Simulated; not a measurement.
# The cost of calculations on WGe

WGe has 2 atoms, and is taken here as neutral and with spin multiplicity 9, which need not be its ground state. A run at the CCSDT(Q)/def2-SVP level (64 basis functions) finished in 43 s, on 1 thread of an Arm Neoverse V1. Every run below took under a minute.

Neighbour distances: W–Ge 2.57 Å. Single points, run with an electronic-structure code. Settings: core potential.

| Method | Basis | Energy (hartree) | Correlation energy (hartree) | Dipole (D) | Wall time | Hardware | Notes |
| --- | --- | --- | --- | --- | --- | --- | --- |
| PBE | def2-SVP (64 functions) | −2143.33830 | – | – | 5.5 s | 1 thread, Arm Neoverse V1 | unrestricted |
| r²SCAN | def2-SVP (64 functions) | −2143.66260 | – | 2.15 | 14 s | 1 thread, Arm Neoverse V1 | unrestricted; also forces |
| HF | def2-SVP (64 functions) | −2141.42198 | – | – | 2.4 s | 1 thread, Arm Neoverse V1 | unrestricted |
| B3LYP | def2-SVP (64 functions) | −2143.67299 | – | – | 3.6 s | 1 thread, Arm Neoverse V1 | unrestricted |
| CAM-B3LYP | def2-SVP (64 functions) | −2143.66581 | – | – | 4.3 s | 1 thread, Arm Neoverse V1 | unrestricted |
| ωB97X-V | def2-SVP (64 functions) | −2143.35128 | – | – | 16 s | 1 thread, Arm Neoverse V1 | unrestricted |
| B2PLYP | def2-SVP (64 functions) | −2142.98736 | – | – | 6.0 s | 1 thread, Arm Neoverse V1 | 18 frozen orbitals; unrestricted |
| RPA@PBE | def2-SVP (64 functions) | −2141.63346 | −0.23598 | – | 11 s | 1 thread, Arm Neoverse V1 | 18 frozen orbitals; unrestricted |
| CCSD(T) | def2-SVP (64 functions) | −2141.55547 | −0.13348 | – | 21 s | 1 thread, Arm Neoverse V1 | 18 frozen orbitals; unrestricted; also forces |
| CCSD(T) | def2-TZVPP (104 functions) | −2141.86404 | −0.17345 | – | 51 s | 1 × NVIDIA H100 + 2 threads, AMD EPYC 7R13 (Zen 3) | 18 frozen orbitals; restricted open-shell |
| CCSDT(Q) | def2-SVP (64 functions) | −2141.55638 | −0.13439 | – | 43 s | 1 thread, Arm Neoverse V1 | 18 frozen orbitals; unrestricted |

No ratio to PBE/def2-SVP is drawn for the higher levels, because of different hardware or settings or searches for a lower state. CCSDT(Q)/def2-SVP lies 0.91 millihartree below CCSD(T)/def2-SVP.

The CCSDT(Q)/def2-SVP run was launched with `dft run in.yaml --threads 1 --pin off --events-out ev --progress --plain --max-ram 2393MiB`.

Times are wall-clock times, each measured once on a host shared with other jobs, which makes it rough. Other jobs may have used the GPU too. The times of the program are those of a development build of December 2026. Unless noted, its times include a search for a lower state from other starts. Results belong to these settings; their convergence is not shown here.
